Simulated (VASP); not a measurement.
# How long does r²SCAN take for BaOs3?

The system is a crystal of composition BaOs3. A relaxation of cell and atoms at the r²SCAN level (4 atoms, 4×4×4 k mesh) took 2.5 min in VASP, with 1 MPI rank on an Intel Xeon.

Starting cell: 4 atoms, space group Pm-3m, edges of 4.233 Å, angles of 90°, 18.96 Å³ per atom. Relaxations of cell and atoms, run with VASP 6.6.1. Settings: a 4×4×4 k mesh; no spin polarisation.
- PBE (plane waves to 600 eV with PAW (Ba_sv, Os)): 32 s with 1 MPI rank on an AMD EPYC (Zen 5); relaxed volume 18.91 Å³/atom, no gap
- r²SCAN (plane waves to 660 eV with PAW (Ba_sv, Os)): 2.5 min with 1 MPI rank on an Intel Xeon; relaxed volume 18.66 Å³/atom, no gap

No ratio is drawn from the two times, since the runs differ in hardware and settings. The time of r²SCAN includes a first relaxation with PBE, which took 27 s.

Each step of the r²SCAN run was launched with `mpirun -np 1 vasp_std > vasp.out`.

Times are wall-clock times, each measured once on a shared host, where other jobs can slow it. The results hold for the settings shown, and need not be converged.
